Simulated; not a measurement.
# The cost of calculations on CH3ClF2Sn

CH3ClF2Sn (SMILES [CH3][Sn]([F])([F])[Cl]) has 8 atoms, and is taken here as neutral and with spin multiplicity 1. A run at the CCSD(T)/def2-TZVPP level (227 basis functions) needed 3.1 s, on one NVIDIA H100 GPU and 2 threads of an AMD EPYC 7R13 (Zen 3).

Neighbour distances: Sn–Cl 2.29 Å, Sn–F 1.90 Å, Sn–C 2.11 Å, C–H 1.09 Å. Single points, computed with an electronic-structure code. Settings: core potential.

| Method | Basis | Energy (hartree) | Correlation energy (hartree) | HOMO–LUMO gap (eV) | Dipole (D) | Wall time | Hardware | Notes |
| --- | --- | --- | --- | --- | --- | --- | --- | --- |
| BLYP-D4 | def2-TZVPP (227 functions) | −914.26391 | – | 5.15 | – | 2.5 s | 2 threads, AMD EPYC 7R13 (Zen 3) |  |
| revPBE-D4 | def2-TZVPP (227 functions) | −914.23719 | – | 5.34 | – | 2.3 s | 2 threads, AMD EPYC 7R13 (Zen 3) |  |
| B97M-V | def2-TZVPP (227 functions) | −914.15661 | – | 5.98 | – | 10 s | 2 threads, AMD EPYC 7R13 (Zen 3) |  |
| r²SCAN-D4 | def2-TZVPP (227 functions) | −914.29160 | – | 5.90 | 4.18 | 5.5 s | 2 threads, AMD EPYC 7R13 (Zen 3) | also forces |
| HSE06-D4 | def2-TZVPP (227 functions) | −913.94157 | – | 6.90 | – | 4.2 s | 2 threads, AMD EPYC 7R13 (Zen 3) |  |
| PBE0-D4 | def2-TZVPP (227 functions) | −913.96160 | – | 7.68 | – | 4.1 s | 2 threads, AMD EPYC 7R13 (Zen 3) |  |
| ωB97X-V | def2-TZVPP (227 functions) | −914.17853 | – | 12.25 | – | 9.0 s | 2 threads, AMD EPYC 7R13 (Zen 3) |  |
| PBE-QIDH | def2-TZVPP (227 functions) | −913.65109 | – | – | – | 7.5 s | 2 threads, AMD EPYC 7R13 (Zen 3) | 12 frozen orbitals |
| MP2 | def2-QZVPP (413 functions) | −913.09323 | −1.47914 | – | – | 2.4 s | 1 × NVIDIA H100 + 2 threads, AMD EPYC 7R13 (Zen 3) | 12 frozen orbitals |
| RPA@HF | def2-SVPD (149 functions) | −912.03155 | −0.89597 | – | – | 5.5 s | 2 threads, AMD EPYC 7R13 (Zen 3) | 12 frozen orbitals; unrestricted |
| CCSD(T) | def2-TZVPP (227 functions) | −912.82861 | −1.24282 | – | – | 3.1 s | 1 × NVIDIA H100 + 2 threads, AMD EPYC 7R13 (Zen 3) | 12 frozen orbitals |

With matching settings and hardware, B97M-V/def2-TZVPP took about 4.0 times as long as BLYP-D4/def2-TZVPP, PBE0-D4/def2-TZVPP about 1.6 times and PBE-QIDH/def2-TZVPP about 3.0 times. No ratio to BLYP-D4/def2-TZVPP is drawn for some of the others, since the runs differ in hardware or settings.

Neighbour distances at the start: Sn–Cl 2.35 Å, Sn–F 1.95 Å, Sn–C 2.14 Å, C–H 1.11 Å. Geometry optimisation, run with an electronic-structure code. Settings: def2-TZVP (198 functions); core potential. PBE0-D4 took 8.5 s on one NVIDIA H100 GPU and 2 threads of an AMD EPYC 7R13 (Zen 3). Result: energy −913.96039 hartree, dipole 4.22 D.

The CCSD(T)/def2-TZVPP run was launched with `dft run in.yaml --threads 2 --pin off --events-out ev --progress --plain --max-ram 32768MiB --backend cuda --devices 0, --max-vram 18GiB`.

Times are wall-clock times, each measured once on a shared host, where other jobs can slow it. Other jobs may have used the GPU too. The program was a development build of December 2026, and later builds may differ in speed. Unless noted, its times include a search for a lower state from other starts. Results belong to these settings; their convergence is not shown here.
